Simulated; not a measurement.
# What PBE and r²SCAN cost for InPb4Sb3O13

The system is a periodic cell of composition InPb4Sb3O13. A run at the r²SCAN level (21 atoms, 4×4×4 k mesh) took 71 s, on 1 thread of an Intel Xeon 6975P-C (Granite Rapids). Every run below took under five minutes.

Cell: 21 atoms, space group R3m, edges of 7.586 Å, angles of 60.3°, 14.81 Å³ per atom. Single points with forces, stress, populations and field gradients, run with an electronic-structure code. Settings: a 4×4×4 k mesh; no spin polarisation. Hardware for each run: 1 thread of an Intel Xeon 6975P-C (Granite Rapids).

| Method | Basis | Gap (eV) | Pressure (GPa) | Largest force (eV/Å) | Wall time |
| --- | --- | --- | --- | --- | --- |
| PBE | PAW, 420 eV | 1.39 | 0.2 | 0.049 | 45 s |
| r²SCAN | PAW, 500 eV | 1.77 | −5.5 | 0.364 | 71 s |

No ratio is drawn from the two times, since the runs differ in settings.

The r²SCAN run was launched with `dft run input.yaml --threads 1 --pin off --max-ram 2560MiB --backend cpu --events-out ev --progress --plain --runs-dir out`.

Each time is the wall time of a single run on a host shared with other jobs, which makes it rough. The times of the program are those of a development build of December 2026. Gaps are read on the k mesh, which can miss the band edges. The results hold for the settings shown, and need not be converged.
